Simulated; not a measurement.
# Timings for GeSi3H9F: r²SCAN, CCSD(T) and more

GeSi3H9F (SMILES F[SiH2][SiH]([SiH3])[GeH3]) has 14 atoms, and is taken here as neutral and with spin multiplicity 1. A run at the CCSD(T)/def2-SVP level (145 basis functions) finished in 70 s, on 2 threads of an Intel Xeon at 2.5 GHz (Skylake/Cascade Lake).

Neighbour distances include: Ge–Si 2.41 Å, Si–Si 2.36 Å, Si–F 1.64 Å, Ge–H 1.54 Å. Single points, run with an electronic-structure code. Each one ran with 2 threads of an Intel Xeon at 2.5 GHz (Skylake/Cascade Lake).
- PBE0 (def2-SVPD, 205 functions; also forces): 26 s; energy −3049.45516 hartree, HOMO–LUMO gap 7.00 eV, dipole 1.46 D
- MP2 (def2-TZVPP, 331 functions; 25 frozen orbitals): 44 s; energy −3047.86809 hartree, correlation energy −0.88963 hartree
- CCSD(T) (def2-SVP, 145 functions; 25 frozen orbitals): 70 s; energy −3047.08479 hartree, correlation energy −0.81131 hartree

No ratio to PBE0/def2-SVPD is drawn for MP2/def2-TZVPP or CCSD(T)/def2-SVP, since the runs differ in settings.

Another geometry was used too. Neighbour distances include: Ge–Si 2.36 Å, Si–Si 2.32 to 2.33 Å, Si–F 1.62 Å, Ge–H 1.50 Å. Single point, computed with an electronic-structure code. Settings: def2-SVP (145 functions); no search from other starts. r²SCAN-D4 took 4.5 s on 2 threads of an Intel Xeon at 2.5 GHz (Skylake/Cascade Lake). Result: energy −3050.03085 hartree, HOMO–LUMO gap 5.82 eV.

The CCSD(T)/def2-SVP run was launched with `dft run input.yaml --threads 2 --pin off --max-ram 5220MiB --events-out events.jsonl --progress --plain --runs-dir runs`.

Times are wall-clock times, each measured once on a shared host, where other jobs can slow it. The times of the program are those of a development build of December 2026. Unless noted, its times include a search for a lower state from other starts. Results belong to these settings; their convergence is not shown here.
